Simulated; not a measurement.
# C2H8FGeN: results and run times by method

C2H8FGeN (SMILES C[NH][GeH]([CH3])[F]) has 13 atoms, and is taken here as neutral and with spin multiplicity 1. A run at the CCSD(T)/def2-SVP level (128 basis functions) took 33 s, on 2 threads of an Arm Neoverse V1.

Neighbour distances include: Ge–F 1.77 Å, Ge–N 1.82 Å, Ge–C 1.95 Å, C–N 1.45 Å. Single points, computed with an electronic-structure code. Hardware for each run: 2 threads of an Arm Neoverse V1.
- MP2 (def2-TZVPP, 284 functions; 13 frozen orbitals): 9.9 s; energy −2310.88255 hartree, correlation energy −1.07752 hartree
- CCSD(T) (def2-SVP, 128 functions; 13 frozen orbitals): 33 s; energy −2310.19994 hartree, correlation energy −0.94243 hartree

No cost ratio is given, since the runs differ in settings.

Another geometry was used too. Neighbour distances include: Ge–F 1.76 Å, Ge–N 1.82 Å, Ge–C 1.97 Å, C–N 1.45 Å. Single point, computed with an electronic-structure code. Settings: def2-SVP (128 functions); no search from other starts. r²SCAN-D4 took 3.3 s on 2 threads of an Arm Neoverse V1. Result: energy −2312.09762 hartree.

The CCSD(T)/def2-SVP run was launched with `dft run input.yaml --threads 2 --pin off --max-ram 4350MiB --events-out events.jsonl --progress --plain --runs-dir runs`.

Times are wall-clock times, each measured once on a shared host, where other jobs can slow it. The program was a development build of December 2026, and later builds may differ in speed. Unless noted, its times include a search for a lower state from other starts. The results hold for the settings shown, and need not be converged.
